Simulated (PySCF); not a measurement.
# Timings for C5H9NO: KT3, PBE0 and more

C5H9NO (SMILES CN(C)C=CC=O) has 16 atoms, and is taken here as neutral and with spin multiplicity 1. An NMR calculation at the PBE0/pcSseg-2 level (378 basis functions) needed 87 s in PySCF, on 1 thread of an Arm Neoverse V1.

Neighbour distances: C–O 1.22 Å, C–N 1.34 to 1.44 Å, C–C 1.36 to 1.45 Å, C–H 1.08 to 1.11 Å. NMR calculations, computed with PySCF 2.14.0 (with in-house routines). Settings: pcSseg-2 (378 functions); density fitting. Each one ran with 1 thread of an Arm Neoverse V1.

| Method | Mean C shielding (ppm) | Mean H shielding (ppm) | HOMO–LUMO gap (eV) | Wall time | Notes |
| --- | --- | --- | --- | --- | --- |
| KT3 | 82.7 | 27.24 | 3.44 | 1.7 min |  |
| B97-2 | 79.0 | 27.24 | 5.02 | 99 s |  |
| PBE0 | 77.8 | 27.11 | 5.29 | 87 s | also field gradients |
| ωB97X-D | 76.7 | 27.23 | 8.76 | 1.9 min |  |

On like hardware and at like settings, ωB97X-D took about 1.1 times as long as KT3. No ratio to KT3 is drawn for PBE0, since the runs differ in settings.

Each time is the wall time of a single run on a host shared with other jobs, which makes it rough. The results hold for the settings shown, and need not be converged.
